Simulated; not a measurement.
# What PBE and r²SCAN cost for CaRhO3

The system is a crystal of composition CaRhO3. A run at the r²SCAN level (5 atoms, 10×10×10 k mesh) took 17 s, on 1 thread of an Arm Neoverse V1.

Cell: 5 atoms, space group Pm-3m, edges of 3.954 Å, angles of 90°, 12.37 Å³ per atom. Single points with forces and stress, run with an electronic-structure code. Settings: a 10×10×10 k mesh; no spin polarisation. Hardware for each run: 1 thread of an Arm Neoverse V1.
- PBE (plane waves to 420 eV with PAW): 5.5 s; no gap, pressure −3.8 GPa
- r²SCAN (plane waves to 500 eV with PAW; also fields on a grid): 17 s; no gap, pressure −9.2 GPa

No cost ratio is given, since the runs differ in settings.

The r²SCAN run was launched with `dft run input.yaml --threads 1 --pin off --max-ram 2560MiB --backend cpu --events-out ev --progress --plain --runs-dir out`.

Each time is the wall time of a single run on a host shared with other jobs, which makes it rough. The times of the program are those of a development build of December 2026. Results belong to these settings; their convergence is not shown here.
